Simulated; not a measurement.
# C2H6HgO2: results and run times by method

C2H6HgO2 has 11 atoms, and is taken here as neutral and with spin multiplicity 1. A run at the CCSD(T)/def2-TZVP level (203 basis functions) took 2.7 min, on 4 threads of an Intel Xeon Platinum 8259CL (Cascade Lake), building on an earlier run. Every run below took under five minutes.

Neighbour distances: Hg–O 2.00 Å, C–O 1.41 Å, C–H 1.11 to 1.12 Å. Single points, computed with an electronic-structure code. Settings: def2-TZVP (203 functions); no search from other starts; core potential; started from an earlier run. Hardware for each run: 4 threads of an Intel Xeon Platinum 8259CL (Cascade Lake).

| Method | Energy (hartree) | Correlation energy (hartree) | HOMO–LUMO gap (eV) | Dipole (D) | Wall time | Notes |
| --- | --- | --- | --- | --- | --- | --- |
| PBE-D4 | −383.57966 | – | 3.43 | – | 2.1 s |  |
| r²SCAN-D4 | −383.74780 | – | 3.92 | – | 3.8 s |  |
| HSE06-D4 | −383.52717 | – | 5.16 | 1.76 | 6.0 s | also forces |
| PBE0-D4 | −383.53956 | – | 5.94 | – | 3.4 s |  |
| ωB97M-V | −383.61628 | – | 10.18 | – | 9.0 s |  |
| PBE-QIDH | −383.30896 | – | – | – | 6.5 s | 4 frozen orbitals |
| RPA@PBE | −383.30644 | −1.89297 | – | – | 6.0 s | 4 frozen orbitals |
| CCSD(T) | −382.81141 | −1.31636 | – | – | 2.7 min | 4 frozen orbitals |

No ratio to PBE-D4 is drawn for the higher levels, because of different settings or a start from an earlier run.

The CCSD(T) run was launched with `dft run in.yaml --threads 4 --pin off --events-out ev --progress --plain --max-ram 8704MiB`.

Each time is the wall time of a single run on a host shared with other jobs, which makes it rough. The times of the program are those of a development build of December 2026. Results belong to these settings; their convergence is not shown here.
